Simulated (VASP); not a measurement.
# How long does r²SCAN take for MoBr2?

The system is a crystal of composition MoBr2. A run at the r²SCAN level (3 atoms, 10×10×5 k mesh) finished in 15 min in VASP, with 1 MPI rank on an Intel Xeon.

Starting cell: 3 atoms, space group P-3m1, edges of 3.804, 3.804 and 6.789 Å, angles of 90°, 90° and 120°, 28.36 Å³ per atom. Relaxation of cell and atoms, run with VASP 6.6.1. Further output: populations. Settings: plane waves to 500 eV with PAW (Br, Mo_sv); a 6×6×3 k mesh; spin-polarised. PBE took 2.0 min with 1 MPI rank on an Intel Xeon. Result: relaxed volume 26.11 Å³/atom, no gap, net moment 1.98 μB.

Another cell: 3 atoms, space group P-3m1, edges of 3.896, 3.896 and 6.425 Å, angles of 90°, 90° and 120°, 28.16 Å³ per atom. Single point with forces and stress, computed with VASP 6.6.1. Settings: plane waves to 550 eV with PAW (Br, Mo_sv); a 10×10×5 k mesh; no spin polarisation. r²SCAN took 15 min with 1 MPI rank on an Intel Xeon. Result: no gap, pressure −6.7 GPa, largest force 0.354 eV/Å.

The time of r²SCAN includes a first step with PBE, which took 4.8 min.

Each step of the r²SCAN run was launched with `mpirun -np 1 vasp_std > vasp.out`.

Times are wall-clock times, each measured once on a host shared with other jobs, which makes it rough. Results belong to these settings; their convergence is not shown here.
